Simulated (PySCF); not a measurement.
# Timings for CH7BGeO3: OLYP, B3LYP and more

CH7BGeO3 (SMILES OB(O)C[O][GeH3]) has 13 atoms, and is taken here as neutral and with spin multiplicity 1. A TDDFT calculation at the B3LYP/def2-TZVP level (245 basis functions) finished in 32 s in PySCF, on 1 thread of an Arm Neoverse V1.

Neighbour distances include: Ge–O 1.75 Å, C–O 1.43 Å, B–O 1.34 to 1.35 Å, B–C 1.62 Å. TDDFT calculations with polarisability, computed with PySCF 2.14.0 (with in-house routines). Settings: density fitting. Each run used 1 thread of an Arm Neoverse V1.

| Method | Basis | Lowest singlet excitation (eV) | HOMO–LUMO gap (eV) | Wall time | Notes |
| --- | --- | --- | --- | --- | --- |
| OLYP | def2-SVPD (203 functions) | 5.43 | 5.38 | 30 s | 1 singlet |
| B3LYP | def2-TZVP (245 functions) | 6.33 | 7.49 | 32 s | 1 singlet and 2 triplets |
| PBE0 | def2-SVPD (203 functions) | 6.41 | 7.79 | 31 s | 6 singlets and 2 triplets |

No ratio to OLYP/def2-SVPD is drawn for B3LYP/def2-TZVP or PBE0/def2-SVPD, since the runs differ in settings.

Each time is the wall time of a single run on a host shared with other jobs, which makes it rough. Results belong to these settings; their convergence is not shown here.
